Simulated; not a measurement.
# BHIClF2: results and run times by method

BHIClF2 (SMILES FB(F)Cl.I) has 6 atoms, and is taken here as neutral and with spin multiplicity 1. A run at the CCSD(T)/def2-SVPD level (136 basis functions) took 2.0 min, on 1 thread of an Intel Xeon at 2.5 GHz (Skylake/Cascade Lake).

Neighbour distances: B–Cl 1.69 Å, B–F 1.31 to 1.32 Å, I–H 1.57 Å. No bond of normal length joins BClF2 and HI, which come within 2.35 Å. Single points, computed with an electronic-structure code. Settings: def2-SVPD (136 functions); core potential. Each run used 1 thread of an Intel Xeon at 2.5 GHz (Skylake/Cascade Lake).

| Method | Energy (hartree) | Correlation energy (hartree) | Wall time | Notes |
| --- | --- | --- | --- | --- |
| PBE-D4 | −982.46929 | – | 6.3 s |  |
| B3LYP | −983.01010 | – | 8.7 s |  |
| ωB97M-V | −982.79964 | – | 30 s |  |
| ωB97X | −982.89292 | – | 21 s |  |
| B2PLYP | −982.30804 | – | 19 s | 12 frozen orbitals |
| MP2 | −980.90225 | −0.74873 | 11 s | 12 frozen orbitals |
| CCSD(T) | −980.95039 | −0.79687 | 2.0 min | 12 frozen orbitals |

On like hardware and at like settings, ωB97M-V took about 4.7 times as long as PBE-D4, B2PLYP about 3.0 times and MP2 about 1.7 times. No ratio to PBE-D4 is drawn for CCSD(T), since the runs differ in settings. MP2 gives 94 % of the correlation energy of CCSD(T).

The CCSD(T) run was launched with `dft run run.yaml --threads 1 --pin off --max-ram 2610MiB --events-out events.jsonl --progress --plain --runs-dir runs`.

Each time is the wall time of a single run on a shared host, where other jobs can slow it. The times of the program are those of a development build of December 2026. Unless noted, its times include a search for a lower state from other starts. The results hold for the settings shown, and need not be converged.
